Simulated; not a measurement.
# MgAs: results and run times by method

MgAs has 2 atoms, and is taken here as neutral and with spin multiplicity 2. A run at the CCSD(T)/def2-QZVPP level (152 basis functions) finished in 2.4 min, on 1 thread of an Arm Neoverse V2. Every run below took under five minutes.

Neighbour distances: Mg–As 2.60 Å. The geometry need not be a minimum. Single points, computed with an electronic-structure code.

| Method | Basis | Energy (hartree) | Correlation energy (hartree) | Wall time | Hardware | Notes |
| --- | --- | --- | --- | --- | --- | --- |
| BLYP | def2-QZVPP (152 functions) | −2436.01826 | – | 52 s | 1 thread, Arm Neoverse V2 | unrestricted |
| PBE | def2-QZVPP (152 functions) | −2435.49746 | – | 51 s | 1 thread, Arm Neoverse V2 | unrestricted |
| B97M-V | def2-QZVPP (152 functions) | −2435.48690 | – | 2.5 min | 1 thread, Arm Neoverse V2 | unrestricted |
| r²SCAN | def2-QZVPP (152 functions) | −2435.91835 | – | 80 s | 1 thread, Arm Neoverse V2 | unrestricted |
| HF | def2-QZVPP (152 functions) | −2433.85691 | – | 32 s | 1 thread, Arm Neoverse V2 | unrestricted |
| B3LYP | def2-QZVPP (152 functions) | −2436.01735 | – | 74 s | 1 thread, Arm Neoverse V2 | unrestricted |
| PBE0 | def2-QZVPP (152 functions) | −2435.57832 | – | 43 s | 1 thread, Arm Neoverse V2 | unrestricted |
| ωB97M-V | def2-QZVPP (152 functions) | −2435.81298 | – | 2.0 min | 1 thread, Arm Neoverse V2 | unrestricted |
| B2PLYP | def2-QZVPP (152 functions) | −2435.42715 | – | 60 s | 1 thread, Arm Neoverse V2 | 19 frozen orbitals; unrestricted |
| MP2 | def2-SVP (50 functions) | −2433.69707 | −0.24435 | 7.0 s | 1 thread, Arm Neoverse V1 | no frozen orbitals; unrestricted; also forces |
| RPA@PBE | cc-pVDZ (45 functions) | −2433.93227 | −0.19136 | 16 s | 1 thread, Arm Neoverse V2 | 19 frozen orbitals; unrestricted |
| SC-NEVPT2(3,3) | cc-pVDZ (45 functions) | −2433.84967 | – | 4.5 s | 1 thread, Arm Neoverse V2 | frozen core; restricted open-shell |
| CCSD(T) | def2-QZVPP (152 functions) | −2433.98597 | −0.18181 | 2.4 min | 1 thread, Arm Neoverse V2 | 19 frozen orbitals; restricted open-shell |
| CCSDT(Q) | cc-pVDZ (45 functions) | −2433.86721 | −0.14641 | 18 s | 1 thread, Arm Neoverse V2 | 19 frozen orbitals; restricted open-shell |
| full CI | cc-pVDZ (45 functions) | −2433.87041 | – | 3.5 min | 1 thread, Arm Neoverse V2 | 19 frozen orbitals; restricted open-shell |

No ratio to PBE/def2-QZVPP is drawn for the higher levels, because of different hardware or settings or searches for a lower state. ⟨S²⟩ of the unrestricted determinant reaches 1.78, against 0.75 for a pure spin state. The T1 diagnostic reaches 0.057, so coupled cluster is less dependable here than usual.

The CCSD(T)/def2-QZVPP run was launched with `dft run in.yaml --threads 1 --pin off --events-out ev --progress --plain --max-ram 2393MiB`.

Times are wall-clock times, each measured once on a host shared with other jobs, which makes it rough. The times of the program are those of a development build of December 2026. Unless noted, its times include a search for a lower state from other starts. The results hold for the settings shown, and need not be converged.
